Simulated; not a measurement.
# CH5F3Si2: results and run times by method

CH5F3Si2 (SMILES C[SiH2][Si](F)(F)F) has 11 atoms, and is taken here as neutral and with spin multiplicity 1. A run at the CCSD(T)/def2-SVP level (117 basis functions) took 9.0 s, on 2 threads of an Intel Xeon 6975P-C (Granite Rapids).

Neighbour distances at the start include: Si–Si 2.34 Å, Si–F 1.64 Å, Si–C 1.89 Å, Si–H 1.50 Å. Geometry optimisations, run with an electronic-structure code. Settings: def2-SVPD (177 functions). Each run used 1 thread of an Arm Neoverse V2.
- PBE-D4: 30 s; energy −918.77760 hartree, dipole 3.40 D
- PBE0-D4: 78 s; energy −918.83864 hartree, dipole 3.38 D

No cost ratio is given, because of possibly different numbers of steps.

Another geometry was used too. Neighbour distances include: Si–Si 2.32 Å, Si–F 1.61 Å, Si–C 1.88 Å, Si–H 1.49 Å. Single points, run with an electronic-structure code. Hardware for each run: 2 threads of an Intel Xeon 6975P-C (Granite Rapids).
- MP2 (def2-TZVPP, 278 functions; 14 frozen orbitals): 5.1 s; energy −918.52340 hartree, correlation energy −1.16313 hartree
- CCSD(T) (def2-SVP, 117 functions; 14 frozen orbitals): 9.0 s; energy −917.65706 hartree, correlation energy −0.95115 hartree

No cost ratio is given, since the runs differ in settings.

Another geometry was used too. Neighbour distances include: Si–Si 2.28 Å, Si–F 1.59 Å, Si–C 1.90 Å, Si–H 1.47 Å. Single point, computed with an electronic-structure code. Settings: def2-SVP (117 functions); no search from other starts. r²SCAN-D4 took 1.3 s on 2 threads of an Intel Xeon 6975P-C (Granite Rapids). Result: energy −919.16828 hartree, HOMO–LUMO gap 7.33 eV.

The CCSD(T)/def2-SVP run was launched with `dft run input.yaml --threads 2 --pin off --max-ram 4350MiB --events-out events.jsonl --progress --plain --runs-dir runs`.

Each time is the wall time of a single run on a shared host, where other jobs can slow it. The program was a development build of December 2026, and later builds may differ in speed. Unless noted, its times include a search for a lower state from other starts. Results belong to these settings; their convergence is not shown here.
